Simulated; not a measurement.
Timings for GeNH3Cl2: LDA, CCSD(T) and more

GeNH3Cl2 (SMILES [NH2][GeH]([Cl])[Cl]) has 7 atoms, and is taken here as neutral and with spin multiplicity 1. A run at the CCSD(T)/def2-TZVPP level (205 basis functions) took 39 s, on 4 threads of an Intel Xeon Platinum 8375C (Ice Lake). Every run below took under a minute.

Neighbour distances: Ge–Cl 2.14 Å, Ge–N 1.81 Å, Ge–H 1.53 Å, N–H 1.01 Å. Single points, computed with an electronic-structure code. Each one ran with 4 threads of an Intel Xeon Platinum 8375C (Ice Lake).

Method      Basis                       Energy (hartree)  Correlation energy (hartree)  HOMO–LUMO gap (eV)  Dipole (D)  Wall time  Notes
LDA         def2-TZVPP (205 functions)  −3047.52452       –                             5.20                –           0.80 s
revPBE-D4   def2-TZVPP (205 functions)  −3053.78561       –                             5.34                –           1.2 s
B97M-V      def2-TZVPP (205 functions)  −3053.48526       –                             6.06                –           3.9 s
r²SCAN-D4   def2-TZVPP (205 functions)  −3054.02216       –                             5.96                3.04        2.6 s      also forces
HSE06-D4    def2-TZVPP (205 functions)  −3053.47949       –                             7.03                –           2.0 s
PBE0-D4     def2-TZVPP (205 functions)  −3053.49735       –                             7.81                –           1.8 s
r²SCAN0-D4  def2-TZVPP (205 functions)  −3053.99040       –                             8.24                –           2.8 s
PBE-QIDH    def2-TZVPP (205 functions)  −3052.99481       –                             –                   –           3.4 s      20 frozen orbitals
MP2         def2-QZVPP (376 functions)  −3051.95762       −1.16067                      –                   –           10 s       20 frozen orbitals
RPA@PBE     def2-TZVPP (205 functions)  −3052.00637       −1.34281                      –                   –           2.4 s      20 frozen orbitals
CCSD(T)     def2-TZVPP (205 functions)  −3051.64255       −0.91590                      –                   –           39 s       20 frozen orbitals

At the same numerical settings on the same kind of machine, PBE-QIDH/def2-TZVPP took about 2.8 times as long as revPBE-D4/def2-TZVPP, RPA@PBE/def2-TZVPP about 2.0 times and CCSD(T)/def2-TZVPP about 33 times. No ratio to revPBE-D4/def2-TZVPP is drawn for r²SCAN-D4/def2-TZVPP or MP2/def2-QZVPP, since the runs differ in settings.

The CCSD(T)/def2-TZVPP run was launched with:
    dft run in.yaml --threads 4 --pin off --events-out ev --progress --plain --max-ram 10444MiB

Times are wall-clock times, each measured once on a host shared with other jobs, which makes it rough. The times of the program are those of a development build of December 2026. Unless noted, its times include a search for a lower state from other starts. The results hold for the settings shown, and need not be converged.
